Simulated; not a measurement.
F4: results and run times by method

F4 (SMILES FF.FF) has 4 atoms, and is taken here as neutral and with spin multiplicity 1. A run at the CCSD(T)/cc-pVTZ level (120 basis functions) took 24 s, on 1 thread of an Intel Xeon at 2.7 GHz. Every run below took under a minute.

Neighbour distances: F–F 1.40 Å. No bond of normal length joins F2 and F2, which come within 3.04 Å. Single points, run with an electronic-structure code. Settings: cc-pVTZ (120 functions). Hardware for each run: 1 thread of an Intel Xeon at 2.7 GHz.

Method   Energy (hartree)  Correlation energy (hartree)  Wall time  Notes
PBE-D4   −398.81928        –                             0.93 s
RPBE-D4  −399.14323        –                             0.83 s
B97M-V   −399.02444        –                             2.9 s
HF       −397.50629        –                             0.78 s
B3LYP    −399.17284        –                             1.2 s
LC-ωPBE  −398.95284        –                             1.2 s
ωB97M-V  −399.07364        –                             3.6 s
B2PLYP   −398.96364        –                             2.3 s      4 frozen orbitals
MP2      −398.54956        −1.04324                      1.5 s      4 frozen orbitals
RPA@PBE  −399.01645        −1.55626                      3.3 s      4 frozen orbitals
CCSD(T)  −398.59229        −1.08596                      24 s       4 frozen orbitals

On like hardware and at like settings, ωB97M-V took about 1.2 times as long as B97M-V, MP2 about 0.50 times and RPA@PBE about 1.1 times. A ratio under one can come from fewer iterations or a quieter host. No ratio to B97M-V is drawn for B2PLYP or CCSD(T), since the runs differ in settings. MP2 gives 96 % of the correlation energy of CCSD(T).

The CCSD(T) run was launched with:
    dft run input.yaml --threads 1 --pin off --max-ram 2610MiB --events-out events.jsonl --progress --plain --runs-dir runs

Times are wall-clock times, each measured once on a shared host, where other jobs can slow it. The times of the program are those of a development build of December 2026. Unless noted, its times include a search for a lower state from other starts. Results belong to these settings; their convergence is not shown here.
